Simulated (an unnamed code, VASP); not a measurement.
# RuSi32: results and run times by method

The system is a supercell of composition RuSi32 with a charge of +2 per cell.

Cell: 33 atoms, edges of 9.474 Å, angles of 109.5°, 19.84 Å³ per atom. Single points with forces, run with the unnamed code. Settings: a 1×1×1 shifted k mesh; no spin polarisation. Each one ran with 8 threads of an AMD EPYC 7R43 (Zen 3).
- LDA (plane waves to 420 eV with PAW (an earlier set)): 4.2 s; gap 0.50 eV, largest force 0.180 eV/Å
- PBE (plane waves to 550 eV with PAW (an earlier set)): 7.1 s; gap 0.53 eV, largest force 0.010 eV/Å
- r²SCAN (plane waves to 500 eV with PAW (an earlier set)): 7.3 s; gap 0.64 eV, largest force 0.130 eV/Å

No ratio to PBE is drawn for r²SCAN, since the runs differ in settings.

Cell: 33 atoms, edges of 9.474 Å, angles of 109.5°, 19.84 Å³ per atom. Its atoms' positions may differ from those above. Single point with forces and stress, computed with VASP 6.6.1. Settings: plane waves to 400 eV with PAW (Ru_pv, Si); a 1×1×1 shifted k mesh; no spin polarisation; B3LYP (PRECFOCK = Fast). Result: largest force 1.608 eV/Å.

The forces show that the atoms are well away from equilibrium. B3LYP includes a first step with PBE.

Each step of the B3LYP run was launched with `mpirun -np 1 vasp_std > vasp.out`.

Each time is the wall time of a single run on a shared host, where other jobs can slow it. The unnamed code was a development build of December 2026, and later builds may differ in speed. Gaps lie between the cell's highest filled and lowest empty level on the k mesh. The 1×1×1 mesh is coarse, and a denser one would cost more. The results hold for the settings shown, and need not be converged.
